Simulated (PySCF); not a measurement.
# Timings for C7H15N: PBE and PBE0

C7H15N (SMILES CC1CN1C(C)(C)C) has 23 atoms, and is taken here as neutral and with spin multiplicity 1. An NMR calculation at the PBE0/cc-pVDZ level (187 basis functions) took 50 s in PySCF, on 1 thread of an Arm Neoverse N1.

Neighbour distances: C–N 1.43 to 1.45 Å, C–C 1.48 to 1.54 Å, C–H 1.08 to 1.09 Å. NMR calculations, computed with PySCF 2.14.0 (with in-house routines). Settings: density fitting. Each one ran with 1 thread of an Arm Neoverse N1.

| Method | Basis | Mean C shielding (ppm) | Mean H shielding (ppm) | HOMO–LUMO gap (eV) | Wall time | Notes |
| --- | --- | --- | --- | --- | --- | --- |
| PBE | pcSseg-1 (211 functions) | 151.3 | 30.46 | 5.83 | 50 s | continuum solvent, tetrahydrofuran |
| PBE0 | cc-pVDZ (187 functions) | 168.4 | 30.69 | 8.07 | 50 s |  |

No cost ratio is given, since the runs differ in settings.

Each time is the wall time of a single run on a host shared with other jobs, which makes it rough. Results belong to these settings; their convergence is not shown here.
